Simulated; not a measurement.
# C3H8OSi: results and run times by method

C3H8OSi (SMILES CC1OC1[SiH3]) has 13 atoms, and is taken here as neutral and with spin multiplicity 1. A run at the CCSD(T)/def2-SVP level (114 basis functions) needed 8.7 s, on 2 threads of an Intel Xeon Platinum 8375C (Ice Lake). Every run below took under ten seconds.

Neighbour distances include: Si–C 1.88 Å, C–O 1.41 to 1.43 Å, C–C 1.47 to 1.50 Å, Si–H 1.49 to 1.50 Å. Single points, run with an electronic-structure code. Each run used 2 threads of an Intel Xeon Platinum 8375C (Ice Lake).
- MP2 (def2-TZVPP, 278 functions; 9 frozen orbitals): 6.9 s; energy −482.96170 hartree, correlation energy −0.87079 hartree
- CCSD(T) (def2-SVP, 114 functions; 9 frozen orbitals): 8.7 s; energy −482.54998 hartree, correlation energy −0.78370 hartree

No ratio is drawn from the two times, since the runs differ in settings.

Another geometry was used too. Neighbour distances include: Si–C 1.89 Å, C–O 1.39 to 1.42 Å, C–C 1.47 to 1.51 Å, Si–H 1.46 to 1.47 Å. Single point, run with an electronic-structure code. Settings: def2-SVP (114 functions); no search from other starts. r²SCAN-D4 took 1.6 s on 2 threads of an Intel Xeon Platinum 8375C (Ice Lake). Result: energy −483.42037 hartree, HOMO–LUMO gap 6.82 eV.

The CCSD(T)/def2-SVP run was launched with `dft run input.yaml --threads 2 --pin off --max-ram 5220MiB --events-out events.jsonl --progress --plain --runs-dir runs`.

Times are wall-clock times, each measured once on a shared host, where other jobs can slow it. The times of the program are those of a development build of December 2026. Unless noted, its times include a search for a lower state from other starts. The results hold for the settings shown, and need not be converged.
